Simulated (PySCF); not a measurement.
The cost of calculations on C7H9ClNP

C7H9ClNP (SMILES CN(C)c1ccpc(Cl)c1) has 19 atoms, and is taken here as neutral and with spin multiplicity 1. An NMR calculation at the PBE0/pcSseg-1 level (229 basis functions) finished in 42 s in PySCF, on 1 thread of an Arm Neoverse V2. Every run below took under a minute.

Neighbour distances include: C–Cl 1.74 Å, C–P 1.74 to 1.75 Å, C–N 1.37 to 1.44 Å, C–C 1.38 to 1.42 Å. NMR calculations, computed with PySCF 2.14.0 (with in-house routines). Settings: pcSseg-1 (229 functions); density fitting. Each one ran with 1 thread of an Arm Neoverse V2.

Method  Mean C shielding (ppm)  Mean H shielding (ppm)  HOMO–LUMO gap (eV)  Wall time  Notes
KT2     73.2                    26.78                   3.20                56 s
PBE0    65.7                    26.55                   4.59                42 s       continuum solvent, water

No cost ratio is given, since the runs differ in settings.

Times are wall-clock times, each measured once on a shared host, where other jobs can slow it. Results belong to these settings; their convergence is not shown here.
